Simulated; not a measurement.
What PBE and CCSD(T) cost for C2H9AlO

C2H9AlO has 13 atoms, and is taken here as neutral and with spin multiplicity 1. A run at the CCSD(T)/def2-TZVPP level (261 basis functions) finished in 3.1 min, on 4 threads of an Arm Neoverse N1. Every run below took under five minutes.

Neighbour distances include: Al–O 2.00 Å, Al–C 1.97 Å, C–O 1.43 Å, Al–H 1.60 to 1.61 Å. The geometry need not be a minimum. Single points, computed with an electronic-structure code. Each one ran with 4 threads of an Arm Neoverse N1.

Method     Basis                       Energy (hartree)  Correlation energy (hartree)  HOMO–LUMO gap (eV)  Wall time  Notes
BLYP-D4    def2-TZVPP (261 functions)  −399.29891        –                             –                   2.9 s
PBE-D4     def2-TZVPP (261 functions)  −399.01187        –                             –                   2.9 s
B97M-V     def2-TZVPP (261 functions)  −399.27908        –                             –                   15 s
r²SCAN-D4  def2-TZVPP (261 functions)  −399.23466        –                             –                   6.0 s
HF         STO-3G (33 functions)       −392.91817        –                             –                   0.15 s
B3LYP-D4   def2-TZVPP (261 functions)  −399.40126        –                             –                   3.7 s
PBE0-D4    def2-TZVPP (261 functions)  −399.05609        –                             7.04                4.3 s
ωB97M-V    def2-TZVPP (261 functions)  −399.24801        –                             –                   13 s
PBE-QIDH   def2-TZVPP (261 functions)  −398.94492        –                             –                   7.5 s      8 frozen orbitals
MP2        def2-QZVPP (511 functions)  −398.59833        −0.75283                      –                   34 s       8 frozen orbitals
RPA@PBE    def2-TZVPP (261 functions)  −398.99517        −1.21017                      –                   8.0 s      8 frozen orbitals
CCSD(T)    def2-TZVPP (261 functions)  −398.60946        −0.77914                      –                   3.1 min    8 frozen orbitals

At the same numerical settings on the same kind of machine, PBE-QIDH/def2-TZVPP took about 2.6 times as long as PBE-D4/def2-TZVPP, RPA@PBE/def2-TZVPP about 2.8 times and CCSD(T)/def2-TZVPP about 65 times. No ratio to PBE-D4/def2-TZVPP is drawn for MP2/def2-QZVPP, since the runs differ in settings.

The CCSD(T)/def2-TZVPP run was launched with:
    dft run in.yaml --threads 4 --pin off --events-out ev --progress --plain --max-ram 9574MiB

Times are wall-clock times, each measured once on a shared host, where other jobs can slow it. The program was a development build of December 2026, and later builds may differ in speed. Unless noted, its times include a search for a lower state from other starts. Results belong to these settings; their convergence is not shown here.
